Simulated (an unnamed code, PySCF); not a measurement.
# Si2N2H8: results and run times by method

Si2N2H8 has 12 atoms, and is taken here with a charge of +1 and with spin multiplicity 2. A run at the B3LYP/6-31G* level (84 basis functions) took 17 s in the unnamed code, on 1 thread of an Intel Xeon 6975P-C (Granite Rapids).

Neighbour distances: Si–Si 2.35 Å, Si–N 1.73 Å, Si–H 1.49 to 1.50 Å, N–H 1.01 Å. Single points, computed with the unnamed code. Settings: unrestricted. Each run used 1 thread of an Intel Xeon 6975P-C (Granite Rapids).
- HF (3-21G, 60 functions): 3.3 s; energy −687.45816 hartree
- B3LYP (6-31G*, 84 functions): 17 s; energy −693.01292 hartree

No cost ratio is given, since the runs differ in settings.

The geometry is the same as above. Single point, run with PySCF 2.14.0. Settings: ANO-RCC-VDZP (104 functions); unrestricted; sfX2C; r²SCAN. Result: energy −694.23907 hartree.

The B3LYP/6-31G* run was launched with `dft run molecule.yaml --threads 1 --pin off --max-ram 2610MiB --events-out events.jsonl --progress --plain --runs-dir runs`.

Times are wall-clock times, each measured once on a shared host, where other jobs can slow it. The times of the unnamed code are those of a development build of December 2026. Unless noted, its times include a search for a lower state from other starts. Results belong to these settings; their convergence is not shown here.
